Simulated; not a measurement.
# The cost of calculations on Cu17O8

The system is a supercell of composition Cu17O8. A run at the HSE06 level (25 atoms, 1×1×1 shifted k mesh) finished in 2.7 min, on 8 threads of an AMD EPYC 7R43 (Zen 3).

Cell: 25 atoms, edges of 7.446 Å, angles of 109.5°, 12.71 Å³ per atom. Single points with forces, computed with an electronic-structure code. Settings: a 1×1×1 shifted k mesh; spin-polarised; total moment held. Hardware for each run: 8 threads of an AMD EPYC 7R43 (Zen 3).

| Method | Basis | Gap (eV) | Largest force (eV/Å) | Net moment (μB) | Wall time |
| --- | --- | --- | --- | --- | --- |
| LDA | PAW (an earlier set), 420 eV | 0.13 | 0.231 | 1.00 | 10 s |
| PBEsol | PAW (an earlier set), 420 eV | 0.16 | 0.123 | 1.00 | 10 s |
| r²SCAN | PAW (an earlier set), 500 eV | 0.29 | 0.137 | 1.00 | 14 s |
| HSE06 | PAW (an earlier set), 420 eV | 0.98 | 0.191 | 1.00 | 2.7 min |

No ratio to LDA is drawn for r²SCAN or HSE06, because of different settings or searches for a lower state. The gap is 0.85 eV wider with HSE06 than with LDA. At one k point in this cell, the results of HSE06 may be off.

The HSE06 run was launched with `dft run input.yaml --threads 8 --pin off --max-ram 18841MiB --backend cpu --events-out ev --progress --plain --runs-dir out`.

Each time is the wall time of a single run on a host shared with other jobs, which makes it rough. The times of the program are those of a development build of December 2026. With spin, its times can include a search for a lower state. Gaps lie between the cell's highest filled and lowest empty level on the k mesh. The 1×1×1 mesh is coarse, and a denser one would cost more. Results belong to these settings; their convergence is not shown here.
